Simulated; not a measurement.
# C3N: results and run times by method

C3N (SMILES [C]1=C2N=C12) has 4 atoms, and is taken here as neutral and with spin multiplicity 2. A run at the r²SCAN-D4/def2-SVP level (56 basis functions) needed 2.5 s, on 1 thread of an Intel Xeon Platinum 8375C (Ice Lake). Every run below took under ten seconds.

Neighbour distances: C–N 1.35 Å, C–C 1.41 to 1.76 Å. Single points, computed with an electronic-structure code. Settings: unrestricted. Hardware for each run: 1 thread of an Intel Xeon Platinum 8375C (Ice Lake).

| Method | Basis | Energy (hartree) | Wall time | Notes |
| --- | --- | --- | --- | --- |
| r²SCAN-D4 | def2-SVP (56 functions) | −168.50163 | 2.5 s | no search from other starts |
| HF | STO-3G (20 functions) | −165.58441 | 1.3 s |  |

No ratio is drawn from the two times, since the runs differ in settings. ⟨S²⟩ of the unrestricted determinant reaches 1.89, against 0.75 for a pure spin state.

The r²SCAN-D4/def2-SVP run was launched with `dft run input.yaml --threads 1 --pin off --max-ram 2610MiB --events-out events.jsonl --progress --plain --runs-dir runs`.

Times are wall-clock times, each measured once on a host shared with other jobs, which makes it rough. The program was a development build of December 2026, and later builds may differ in speed. Unless noted, its times include a search for a lower state from other starts. Results belong to these settings; their convergence is not shown here.
